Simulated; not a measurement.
What r²SCAN and CCSD(T) cost for C4H5BO

C4H5BO (SMILES OB1C=CC=C1) has 11 atoms, and is taken here as neutral and with spin multiplicity 1. A run at the CCSD(T)/def2-SVP level (109 basis functions) needed 11 s, on 2 threads of an Intel Xeon Platinum 8259CL (Cascade Lake).

Neighbour distances include: B–O 1.35 Å, C–C 1.35 to 1.51 Å, B–C 1.59 Å, O–H 0.97 Å. Single points, run with an electronic-structure code. Hardware for each run: 2 threads of an Intel Xeon Platinum 8259CL (Cascade Lake).

Method   Basis                       Energy (hartree)  Correlation energy (hartree)  Wall time  Notes
MP2      def2-TZVPP (256 functions)  −254.99704        −0.95425                      9.0 s      6 frozen orbitals
CCSD(T)  def2-SVP (109 functions)    −254.60845        −0.85317                      11 s       6 frozen orbitals

No ratio is drawn from the two times, since the runs differ in settings.

Another geometry was used too. Neighbour distances include: B–O 1.33 Å, C–C 1.34 to 1.48 Å, B–C 1.59 Å, O–H 0.96 Å. Single point, run with an electronic-structure code. Settings: def2-SVP (109 functions); no search from other starts. r²SCAN-D4 took 1.9 s on 2 threads of an Intel Xeon Platinum 8259CL (Cascade Lake). Result: energy −255.17383 hartree, HOMO–LUMO gap 2.61 eV.

The CCSD(T)/def2-SVP run was launched with:
    dft run input.yaml --threads 2 --pin off --max-ram 5220MiB --events-out events.jsonl --progress --plain --runs-dir runs

Each time is the wall time of a single run on a host shared with other jobs, which makes it rough. The times of the program are those of a development build of December 2026. Unless noted, its times include a search for a lower state from other starts. The results hold for the settings shown, and need not be converged.
